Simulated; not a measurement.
# How long does CCSD(T) take for GeNH3OF?

GeNH3OF (SMILES [NH2+]=[Ge]([OH])[F]) has 7 atoms, and is taken here with a charge of +1 and with spin multiplicity 1. A run at the CCSD(T)/def2-TZVP level (159 basis functions) finished in 38 s, on 2 threads of an Intel Xeon Platinum 8259CL (Cascade Lake).

Neighbour distances include: Ge–F 1.69 Å, Ge–O 1.70 Å, Ge–N 1.72 Å, O–H 0.98 Å. Single points, computed with an electronic-structure code. Hardware for each run: 2 threads of an Intel Xeon Platinum 8259CL (Cascade Lake).
- PBE0 (def2-TZVPD, 198 functions; also forces): 5.4 s; energy −2308.00417 hartree, HOMO–LUMO gap 7.06 eV
- CCSD(T) (def2-TZVP, 159 functions; 12 frozen orbitals): 38 s; energy −2306.72211 hartree, correlation energy −0.95708 hartree

No ratio is drawn from the two times, since the runs differ in settings.

Another geometry was used too. Neighbour distances include: Ge–F 1.68 Å, Ge–O 1.65 Å, Ge–N 1.73 Å, O–H 0.97 Å. Single point, run with an electronic-structure code. Settings: def2-SVP (89 functions); no search from other starts. r²SCAN-D4 took 1.4 s on 2 threads of an Intel Xeon Platinum 8259CL (Cascade Lake). Result: energy −2307.83316 hartree, HOMO–LUMO gap 5.40 eV.

The CCSD(T)/def2-TZVP run was launched with `dft run input.yaml --threads 2 --pin off --max-ram 4350MiB --events-out events.jsonl --progress --plain --runs-dir runs`.

Times are wall-clock times, each measured once on a host shared with other jobs, which makes it rough. The times of the program are those of a development build of December 2026. Unless noted, its times include a search for a lower state from other starts. The results hold for the settings shown, and need not be converged.
